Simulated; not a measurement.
What PBE and MP2 cost for C5HN

C5HN (SMILES [C-]#[N+]C#CC#C) has 7 atoms, and is taken here as neutral and with spin multiplicity 1. A geometry optimisation at the MP2/def2-TZVPP level (200 basis functions) needed 91 s, on 2 threads of an AMD EPYC (Zen 3). Every run below took under five minutes.

Neighbour distances at the start: C–N 1.20 to 1.30 Å, C–C 1.23 to 1.36 Å, C–H 1.08 Å. Geometry optimisations, computed with an electronic-structure code.

Method     Basis                       Energy (hartree)  Dipole (D)  Wall time  Hardware                                                 Notes
PBE-D4     def2-SVP (89 functions)     −245.21945        3.49        5.3 s      2 threads, AMD EPYC (Zen 3)
r²SCAN-D4  def2-TZVPP (200 functions)  −245.63763        3.40        19 s       4 threads, Arm Neoverse V1
HF         6-31G* (92 functions)       −244.19396        2.65        12 s       2 threads, AMD EPYC (Zen 3)
B3LYP-D4   def2-TZVPP (200 functions)  −245.79562        3.27        17 s       4 threads, Arm Neoverse V1
PBE0-D4    def2-TZVPP (200 functions)  −245.48119        3.24        36 s       2 threads, AMD EPYC (Zen 3)
B2PLYP     def2-TZVPP (200 functions)  −245.58512        –           1.8 min    4 threads, Intel Xeon at 2.5 GHz (Skylake/Cascade Lake)  6 frozen orbitals

No ratio to PBE-D4/def2-SVP is drawn for the higher levels, since the runs differ in hardware or settings.

Neighbour distances at the start: C–N 1.18 to 1.30 Å, C–C 1.21 to 1.36 Å, C–H 1.06 Å. Geometry optimisation, computed with an electronic-structure code. Settings: def2-TZVPP (200 functions). MP2 (6 frozen orbitals) took 91 s on 2 threads of an AMD EPYC (Zen 3). Result: energy −245.18966 hartree, correlation energy −0.91373 hartree.

The MP2/def2-TZVPP run was launched with:
    dft run input.yaml --threads 2 --pin off --max-ram 5120MiB --backend cpu --events-out ev --progress --plain --runs-dir out

Each time is the wall time of a single run on a host shared with other jobs, which makes it rough. The program was a development build of December 2026, and later builds may differ in speed. Unless noted, its times include a search for a lower state from other starts. Results belong to these settings; their convergence is not shown here.
